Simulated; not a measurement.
# Ta2NiP4: results and run times by method

The system is a crystal of composition Ta2NiP4. A run at the r²SCAN level (7 atoms, 10×10×4 k mesh) needed 5.1 min, on 1 thread of an Arm Neoverse V1.

Cell: 7 atoms, space group C2/m, edges of 3.387, 3.387 and 10.893 Å, angles of 92.4°, 92.4° and 57.9°, 15.10 Å³ per atom. Single points with forces, stress, bands on a path, DOS, Bader charges, populations and fields on a grid, computed with an electronic-structure code. Settings: a 10×10×4 k mesh; no spin polarisation. Hardware for each run: 1 thread of an Arm Neoverse V1.
- PBE (plane waves to 420 eV with PAW): 3.5 min; no gap, pressure 0.0 GPa, largest force 0.007 eV/Å
- r²SCAN (plane waves to 500 eV with PAW): 5.1 min; no gap, pressure −2.1 GPa, largest force 0.117 eV/Å

No cost ratio is given, since the runs differ in settings.

The r²SCAN run was launched with `dft run input.yaml --threads 1 --pin off --max-ram 2560MiB --backend cpu --events-out ev --progress --plain --runs-dir out`.

Each time is the wall time of a single run on a shared host, where other jobs can slow it. The program was a development build of December 2026, and later builds may differ in speed. The results hold for the settings shown, and need not be converged.
